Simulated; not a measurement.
What HF and r²SCAN cost for C2H7O2

C2H7O2 (SMILES C[OH+]CO) has 11 atoms, and is taken here with a charge of +1 and with spin multiplicity 1. A run at the r²SCAN-D4/def2-SVP level (91 basis functions) finished in 1.0 s, on 1 thread of an Intel Xeon 6975P-C (Granite Rapids).

Neighbour distances: C–O 1.38 to 1.46 Å, O–H 0.96 to 0.99 Å, C–H 1.09 to 1.10 Å. Single points, computed with an electronic-structure code. Each run used 1 thread of an Intel Xeon 6975P-C (Granite Rapids).

Method     Basis                    Energy (hartree)  Wall time  Notes
r²SCAN-D4  def2-SVP (91 functions)  −230.25321        1.0 s      no search from other starts
HF         STO-3G (27 functions)    −226.35555        0.12 s

No cost ratio is given, since the runs differ in settings.

The r²SCAN-D4/def2-SVP run was launched with:
    dft run input.yaml --threads 1 --pin off --max-ram 2610MiB --events-out events.jsonl --progress --plain --runs-dir runs

Times are wall-clock times, each measured once on a host shared with other jobs, which makes it rough. The program was a development build of December 2026, and later builds may differ in speed. Unless noted, its times include a search for a lower state from other starts. The results hold for the settings shown, and need not be converged.
